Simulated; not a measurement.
# C4NiO4 at 3 levels of theory: results, times and hardware

C4NiO4 has 9 atoms, and is taken here as neutral and with spin multiplicity 3, which need not be its ground state. A run at the PBE0-D4/def2-TZVP level (293 basis functions) finished in 19 s, on 4 threads of an AMD EPYC 9R45 (Zen 5). Every run below took under a minute.

Neighbour distances: Ni–C 1.81 to 1.82 Å, C–O 1.15 Å. Single points, run with an electronic-structure code. Settings: def2-TZVP (293 functions); unrestricted; no search from other starts. Each one ran with 4 threads of an AMD EPYC 9R45 (Zen 5).

| Method | Energy (hartree) | Wall time | Notes |
| --- | --- | --- | --- |
| PBE-D4 | −1961.11967 | 7.5 s | started from an earlier run |
| r²SCAN-D4 | −1961.58551 | 14 s | started from an earlier run |
| PBE0-D4 | −1961.04807 | 19 s |  |

No ratio to PBE-D4 is drawn for r²SCAN-D4 or PBE0-D4, because of different settings or a start from an earlier run.

The PBE0-D4 run was launched with `dft run in.yaml --threads 4 --pin off --events-out ev --progress --plain --max-ram 8704MiB`.

Each time is the wall time of a single run on a host shared with other jobs, which makes it rough. The program was a development build of December 2026, and later builds may differ in speed. The results hold for the settings shown, and need not be converged.
